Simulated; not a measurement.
SiPNH5O: results and run times by method

SiPNH5O (SMILES [O-][PH2+]N[SiH2]) has 9 atoms, and is taken here as neutral and with spin multiplicity 2. A run at the r²SCAN-D4/def2-SVP level (89 basis functions) needed 2.8 s, on 2 threads of an Arm Neoverse V1. Every run below took under ten seconds.

Neighbour distances include: P–O 1.45 Å, P–N 1.65 Å, Si–N 1.76 Å, P–H 1.39 Å. Single points, computed with an electronic-structure code. Settings: unrestricted. Hardware for each run: 2 threads of an Arm Neoverse V1.

Method     Basis                    Energy (hartree)  Wall time  Notes
r²SCAN-D4  def2-SVP (89 functions)  −763.38089        2.8 s      no search from other starts
HF         STO-3G (33 functions)    −752.82838        0.16 s

No cost ratio is given, since the runs differ in settings.

The r²SCAN-D4/def2-SVP run was launched with:
    dft run input.yaml --threads 2 --pin off --max-ram 4350MiB --events-out events.jsonl --progress --plain --runs-dir runs

Each time is the wall time of a single run on a shared host, where other jobs can slow it. The program was a development build of December 2026, and later builds may differ in speed. Unless noted, its times include a search for a lower state from other starts. Results belong to these settings; their convergence is not shown here.
